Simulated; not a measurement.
# What HF and r²SCAN cost for LiBSi2H3Br

LiBSi2H3Br has 8 atoms, and is taken here as neutral and with spin multiplicity 1. A run at the r²SCAN-D4/def2-SVP level (106 basis functions) finished in 2.2 s, on 2 threads of an Arm Neoverse V2. Every run below took under ten seconds.

Neighbour distances include: Li–Br 2.26 Å, Si–Si 2.26 Å, B–Si 1.89 Å, Li–Si 2.70 Å. Single points, run with an electronic-structure code. Each run used 2 threads of an Arm Neoverse V2.

| Method | Basis | Energy (hartree) | Wall time | Notes |
| --- | --- | --- | --- | --- |
| r²SCAN-D4 | def2-SVP (106 functions) | −3186.66625 | 2.2 s | no search from other starts |
| HF | STO-3G (49 functions) | −3149.32656 | 0.26 s |  |

No ratio is drawn from the two times, since the runs differ in settings.

The r²SCAN-D4/def2-SVP run was launched with `dft run input.yaml --threads 2 --pin off --max-ram 4350MiB --events-out events.jsonl --progress --plain --runs-dir runs`.

Times are wall-clock times, each measured once on a host shared with other jobs, which makes it rough. The times of the program are those of a development build of December 2026. Unless noted, its times include a search for a lower state from other starts. The results hold for the settings shown, and need not be converged.
